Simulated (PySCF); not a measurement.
# Timings for C3H12BNS: KT2 and PBE0

C3H12BNS has 18 atoms, and is taken here as neutral and with spin multiplicity 1. An NMR calculation at the PBE0/pcSseg-1 level (169 basis functions) took 47 s in PySCF, on 1 thread of an AMD EPYC. Every run below took under five minutes.

Neighbour distances include: C–S 1.81 to 1.82 Å, C–C 1.52 Å, B–N 1.38 Å, N–H 1.01 Å. No bond of normal length joins C3H8S and BNH4, which come within 2.59 Å. NMR calculation, run with PySCF 2.14.0 (with in-house routines). Settings: ANO-RCC-VDZP (148 functions); density fitting. KT2 took 99 s on 1 thread of an Intel Xeon Platinum 8375C (Ice Lake). Result: mean C shielding 164.0 ppm, mean H shielding 28.75 ppm, HOMO–LUMO gap 4.04 eV.

Another geometry was used too. Neighbour distances include: C–S 1.77 to 1.88 Å, C–C 1.51 Å, B–N 1.34 Å, N–H 0.99 to 1.01 Å. No bond of normal length joins C3H8S and BNH4, which come within 2.85 Å. The geometry need not be a minimum. NMR calculation, run with PySCF 2.14.0 (with in-house routines). Settings: pcSseg-1 (169 functions); density fitting. PBE0 took 47 s on 1 thread of an AMD EPYC. Result: mean C shielding 159.9 ppm, mean H shielding 28.40 ppm, HOMO–LUMO gap 6.74 eV.

Times are wall-clock times, each measured once on a host shared with other jobs, which makes it rough. The results hold for the settings shown, and need not be converged.
